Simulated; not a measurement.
# How long does CCSD(T) take for CH4F?

CH4F has 6 atoms, and is taken here as neutral and with spin multiplicity 2. A run at the CCSD(T)/def2-TZVPP level (118 basis functions) finished in 16 s, on 2 threads of an Arm Neoverse V2.

Neighbour distances: C–F 1.33 Å, C–H 1.08 Å, H–H 0.75 Å. No bond of normal length joins H2 and CH2F, which come within 2.69 Å. Single points, computed with an electronic-structure code. Settings: unrestricted. Hardware for each run: 2 threads of an Arm Neoverse V2.

| Method | Basis | Energy (hartree) | Correlation energy (hartree) | Wall time | Notes |
| --- | --- | --- | --- | --- | --- |
| LDA | def2-TZVPP (118 functions) | −139.25007 | – | 0.55 s |  |
| PBE-D4 | def2-TZVPP (118 functions) | −140.15039 | – | 1.0 s |  |
| B97M-V | def2-TZVPP (118 functions) | −140.26505 | – | 4.0 s |  |
| r²SCAN-D4 | def2-TZVPP (118 functions) | −140.24014 | – | 1.9 s |  |
| HF | STO-3G (14 functions) | −137.64984 | – | 0.05 s |  |
| B3LYP-D4 | def2-TZVPP (118 functions) | −140.31882 | – | 1.0 s |  |
| PBE0-D4 | def2-TZVPP (118 functions) | −140.15776 | – | 1.1 s |  |
| ωB97M-V | def2-TZVPP (118 functions) | −140.24346 | – | 3.4 s |  |
| B2PLYP | def2-TZVPP (118 functions) | −140.21160 | – | 1.6 s | 2 frozen orbitals |
| MP2 | def2-QZVPP (234 functions) | −140.07249 | −0.46366 | 3.6 s | 2 frozen orbitals |
| RPA@PBE | def2-TZVPP (118 functions) | −140.29296 | −0.71610 | 1.5 s | 2 frozen orbitals |
| CCSD(T) | def2-TZVPP (118 functions) | −140.06607 | −0.46422 | 16 s | 2 frozen orbitals |

No ratio to PBE-D4/def2-TZVPP is drawn for the higher levels, because of different settings or searches for a lower state.

The CCSD(T)/def2-TZVPP run was launched with `dft run in.yaml --threads 2 --pin off --events-out ev --progress --plain --max-ram 4352MiB`.

Each time is the wall time of a single run on a shared host, where other jobs can slow it. The program was a development build of December 2026, and later builds may differ in speed. Unless noted, its times include a search for a lower state from other starts. Results belong to these settings; their convergence is not shown here.
